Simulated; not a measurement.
# BSi2H4F at 6 levels of theory: results, times and hardware

BSi2H4F has 8 atoms, and is taken here as neutral and with spin multiplicity 1. A run at the CCSD(T)/def2-TZVPP level (202 basis functions) took 59 s, on 2 threads of an Arm Neoverse V2. Every run below took under five minutes.

Neighbour distances include: Si–Si 2.25 Å, Si–F 1.88 Å, B–Si 2.17 to 2.19 Å, B–F 1.57 Å. Single points, run with an electronic-structure code. Settings: def2-TZVPP (202 functions). Each run used 2 threads of an Arm Neoverse V2.
- PBE-D4: 2.4 s; energy −705.67738 hartree
- r²SCAN-D4: 5.5 s; energy −705.99137 hartree
- B3LYP-D4: 2.9 s; energy −706.16102 hartree
- PBE0-D4: 3.1 s; energy −705.73192 hartree, HOMO–LUMO gap 4.20 eV
- ωB97M-V: 11 s; energy −706.01820 hartree
- CCSD(T) (12 frozen orbitals): 59 s; energy −704.98268 hartree, correlation energy −0.67078 hartree

At the same numerical settings on the same kind of machine, r²SCAN-D4 took about 2.3 times as long as PBE-D4, ωB97M-V about 4.5 times and CCSD(T) about 25 times.

The CCSD(T) run was launched with `dft run in.yaml --threads 2 --pin off --events-out ev --progress --plain --max-ram 4352MiB`.

Times are wall-clock times, each measured once on a host shared with other jobs, which makes it rough. The program was a development build of December 2026, and later builds may differ in speed. Unless noted, its times include a search for a lower state from other starts. Results belong to these settings; their convergence is not shown here.
